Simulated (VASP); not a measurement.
# NaCu at 4 levels of theory: results, times and hardware

The system is a crystal of composition NaCu. A run at the r²SCAN level (2 atoms, 9×9×7 k mesh) took 2.1 min in VASP, with 1 MPI rank on an Intel Xeon Platinum 8488C (Sapphire Rapids). Every run below took under five minutes.

Cell: 2 atoms, space group P4/mmm, edges of 2.942, 2.942 and 4.041 Å, angles of 90°, 17.49 Å³ per atom. Single points with forces, stress and bands on a path, computed with VASP 6.6.1. Settings: plane waves to 520 eV with PAW (Cu, Na_pv); a 9×9×7 k mesh; no spin polarisation. Each one ran with 1 MPI rank on an Intel Xeon Platinum 8488C (Sapphire Rapids).

| Method | Gap (eV) | Pressure (GPa) | Wall time |
| --- | --- | --- | --- |
| LDA | none | −1.7 | 26 s |
| PBE | none | 3.1 | 28 s |
| TPSS | none | 2.0 | 2.0 min |
| r²SCAN | none | 1.3 | 2.1 min |

At the same numerical settings on the same kind of machine, r²SCAN took about 4.4 times as long as PBE. No ratio to PBE is drawn for TPSS, because of possibly different loads on the hosts.

The r²SCAN run was launched with `mpirun -np 1 vasp_std > vasp.out`.

Each time is the wall time of a single run on a host shared with other jobs, which makes it rough. The results hold for the settings shown, and need not be converged.
